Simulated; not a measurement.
# What r²SCAN and PBE0 cost for C3H5FOS2

C3H5FOS2 (SMILES O=CCSSCF) has 12 atoms, and is taken here as neutral and with spin multiplicity 3, which need not be its ground state. A run at the PBE0/def2-SVPD level (200 basis functions) finished in 7.5 s, on 4 threads of an Arm Neoverse V1. Every run below took under ten seconds.

Neighbour distances include: S–S 2.07 Å, C–S 1.80 to 1.82 Å, C–F 1.36 Å, C–O 1.20 Å. Single point, run with an electronic-structure code. Settings: def2-SVPD (200 functions); unrestricted. PBE0 took 7.5 s on 4 threads of an Arm Neoverse V1. Result: energy −1087.59957 hartree.

Another geometry was used too. Neighbour distances include: S–S 2.03 Å, C–S 1.83 to 1.84 Å, C–F 1.36 Å, C–O 1.20 Å. Single point, run with an electronic-structure code. Settings: def2-SVP (131 functions); unrestricted; no search from other starts. r²SCAN-D4 took 3.6 s on 4 threads of an Arm Neoverse V1. Result: energy −1087.95501 hartree.

The PBE0/def2-SVPD run was launched with `dft run input.yaml --threads 4 --pin off --max-ram 7830MiB --events-out events.jsonl --progress --plain --runs-dir runs`.

Each time is the wall time of a single run on a host shared with other jobs, which makes it rough. The program was a development build of December 2026, and later builds may differ in speed. Unless noted, its times include a search for a lower state from other starts. The results hold for the settings shown, and need not be converged.
